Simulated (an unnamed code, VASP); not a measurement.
How long does r²SCAN take for Cd2TeS?

The system is a crystal of composition Cd2TeS. A relaxation of cell and atoms at the r²SCAN+rVV10 level (8 atoms, 4×4×4 k mesh) took 2.8 min in the unnamed code, on 4 threads of an Arm Neoverse V1.

Starting cell: 8 atoms, space group Cmcm, edges of 5.614, 5.614 and 6.964 Å, angles of 90°, 90° and 97.4°, 27.21 Å³ per atom. Relaxation of cell and atoms, run with the unnamed code. Settings: plane waves to 500 eV with PAW; a 4×4×4 k mesh; no spin polarisation. r²SCAN+rVV10 took 2.8 min on 4 threads of an Arm Neoverse V1. Result: relaxed volume 30.16 Å³/atom, gap 0.99 eV.

The cell is the same as at the start above. Single point with forces, stress and fields on a grid, run with VASP 6.6.1. Settings: plane waves to 500 eV with PAW (Cd, S, Te); a 4×4×4 k mesh; no spin polarisation; PBEsol. Result: no gap, pressure 0.2 GPa, largest force 0.019 eV/Å.

The r²SCAN+rVV10 run was launched with:
    dft run input.yaml --threads 4 --pin off --max-ram 4608MiB --backend cpu --events-out ev --progress --plain --runs-dir out

Times are wall-clock times, each measured once on a shared host, where other jobs can slow it. The times of the unnamed code are those of a development build of December 2026. Gaps are read on the k mesh, which can miss the band edges. The results hold for the settings shown, and need not be converged.
